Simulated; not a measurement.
# Timings for B4H3: PBE, CCSD(T) and more

B4H3 has 7 atoms, and is taken here as neutral and with spin multiplicity 2. A run at the CCSD(T)/def2-TZVPP level (166 basis functions) needed 40 s, on 4 threads of an Arm Neoverse V1, building on an earlier run. Every run below took under a minute.

Neighbour distances: B–B 1.52 to 1.76 Å, B–H 1.17 to 1.18 Å. Single points, run with an electronic-structure code. Settings: unrestricted. Hardware for each run: 4 threads of an Arm Neoverse V1.

| Method | Basis | Energy (hartree) | Correlation energy (hartree) | Wall time | Notes |
| --- | --- | --- | --- | --- | --- |
| PBE-D4 | def2-TZVP (142 functions) | −100.93972 | – | 1.2 s | no search from other starts; started from an earlier run |
| revPBE-D4 | def2-TZVP (142 functions) | −101.09689 | – | 1.3 s | no search from other starts; started from an earlier run |
| B97M-V | def2-TZVP (142 functions) | −101.16015 | – | 5.0 s | no search from other starts; started from an earlier run |
| r²SCAN-D4 | def2-TZVP (142 functions) | −101.04045 | – | 2.7 s | no search from other starts; started from an earlier run |
| HF | STO-3G (23 functions) | −99.04227 | – | 0.10 s | no search from other starts |
| HSE06-D4 | def2-TZVP (142 functions) | −100.95354 | – | 2.0 s | no search from other starts; started from an earlier run |
| LC-ωPBE | def2-TZVP (142 functions) | −100.99711 | – | 3.7 s | no search from other starts; started from an earlier run |
| PBE0-D4 | def2-TZVP (142 functions) | −100.96145 | – | 2.0 s | no search from other starts; started from an earlier run |
| B2GP-PLYP | 6-31G (42 functions) | −100.85214 | – | 0.80 s | 4 frozen orbitals; scalar-relativistic |
| MP2 | def2-TZVP (142 functions) | −100.74944 | −0.37407 | 2.0 s | 4 frozen orbitals; no search from other starts; started from an earlier run |
| RPA@PBE | def2-TZVP (142 functions) | −101.02822 | −0.68530 | 2.1 s | 4 frozen orbitals; no search from other starts; started from an earlier run |
| CCSD(T) | def2-TZVPP (166 functions) | −100.81516 | −0.43928 | 40 s | 4 frozen orbitals; no search from other starts; started from an earlier run |

No ratio to PBE-D4/def2-TZVP is drawn for the higher levels, because of different settings or a start from an earlier run.

The CCSD(T)/def2-TZVPP run was launched with `dft run in.yaml --threads 4 --pin off --events-out ev --progress --plain --max-ram 3916MiB`.

Times are wall-clock times, each measured once on a shared host, where other jobs can slow it. The times of the program are those of a development build of December 2026. Unless noted, its times include a search for a lower state from other starts. Results belong to these settings; their convergence is not shown here.
